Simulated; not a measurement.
# Timings for C30H20N6S2: PBE and PBE0

C30H20N6S2 has 58 atoms, and is taken here with a charge of −1 and with spin multiplicity 2. A run at the PBE0-D4/def2-SVP level (640 basis functions) needed 16 s, on one NVIDIA H100 GPU and 2 threads of an AMD EPYC 7R13 (Zen 3). Every run below took under a minute.

Neighbour distances include: C–S 1.77 Å, C–N 1.33 to 1.35 Å, C–C 1.39 to 1.48 Å, S–H 1.36 Å. Single points, computed with an electronic-structure code. Settings: def2-SVP (640 functions); unrestricted; no search from other starts; density fitting. Each run used one NVIDIA H100 GPU and 2 threads of an AMD EPYC 7R13 (Zen 3).
- PBE-D4 (started from an earlier run): 9.5 s; energy −2276.86579 hartree
- PBE0-D4: 16 s; energy −2276.99108 hartree

No ratio is drawn from the two times, since the runs differ in settings.

The PBE0-D4 run was launched with `dft run in.yaml --threads 2 --pin off --events-out ev --progress --plain --max-ram 32768MiB --backend cuda --devices 0, --max-vram 18GiB`.

Times are wall-clock times, each measured once on a host shared with other jobs, which makes it rough. Other jobs may have used the GPU too. The times of the program are those of a development build of December 2026. Results belong to these settings; their convergence is not shown here.
